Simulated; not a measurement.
# What HF and r²SCAN cost for CH7BO4

CH7BO4 (SMILES [BH3-][OH+]C(O)(O)O) has 13 atoms, and is taken here as neutral and with spin multiplicity 1. A run at the r²SCAN-D4/def2-SVP level (119 basis functions) finished in 2.6 s, on 2 threads of an Arm Neoverse V1. Every run below took under ten seconds.

Neighbour distances: C–O 1.37 to 1.42 Å, B–O 1.71 Å, O–H 0.96 to 0.97 Å, B–H 1.18 to 1.19 Å. Single points, run with an electronic-structure code. Each run used 2 threads of an Arm Neoverse V1.

| Method | Basis | Energy (hartree) | HOMO–LUMO gap (eV) | Wall time | Notes |
| --- | --- | --- | --- | --- | --- |
| r²SCAN-D4 | def2-SVP (119 functions) | −367.58433 | 7.83 | 2.6 s | no search from other starts |
| HF | STO-3G (37 functions) | −361.20477 | – | 0.20 s |  |

No ratio is drawn from the two times, since the runs differ in settings.

The r²SCAN-D4/def2-SVP run was launched with `dft run input.yaml --threads 2 --pin off --max-ram 5220MiB --events-out events.jsonl --progress --plain --runs-dir runs`.

Each time is the wall time of a single run on a host shared with other jobs, which makes it rough. The program was a development build of December 2026, and later builds may differ in speed. Unless noted, its times include a search for a lower state from other starts. Results belong to these settings; their convergence is not shown here.
